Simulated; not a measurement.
# What PBE and CCSD(T) cost for AlTe3

AlTe3 has 4 atoms, and is taken here as neutral and with spin multiplicity 2. A run at the CCSD(T)/def2-SVP level (96 basis functions) finished in 38 s, on 4 threads of an Arm Neoverse V1, building on an earlier run. Every run below took under a minute.

Neighbour distances: Te–Te 2.77 Å, Al–Te 2.71 to 3.23 Å. Single points, computed with an electronic-structure code. Settings: unrestricted; no search from other starts; core potential; started from an earlier run. Each one ran with 4 threads of an Arm Neoverse V1.
- PBE-D4 (def2-TZVP, 187 functions; also forces): 5.0 s; energy −1046.47802 hartree, dipole 0.53 D
- r²SCAN-D4 (def2-TZVP, 187 functions): 15 s; energy −1046.90222 hartree
- PBE0-D4 (def2-TZVP, 187 functions): 11 s; energy −1046.54287 hartree
- r²SCAN0-D4 (def2-TZVP, 187 functions): 19 s; energy −1046.81218 hartree
- ωB97X-V (def2-TZVP, 187 functions): 21 s; energy −1046.50340 hartree
- CCSD(T) (def2-SVP, 96 functions; 17 frozen orbitals): 38 s; energy −1043.33989 hartree, correlation energy −0.43080 hartree

No ratio to PBE-D4/def2-TZVP is drawn for the higher levels, since the runs differ in settings.

The CCSD(T)/def2-SVP run was launched with `dft run in.yaml --threads 4 --pin off --events-out ev --progress --plain --max-ram 4787MiB`.

Times are wall-clock times, each measured once on a shared host, where other jobs can slow it. The times of the program are those of a development build of December 2026. Results belong to these settings; their convergence is not shown here.
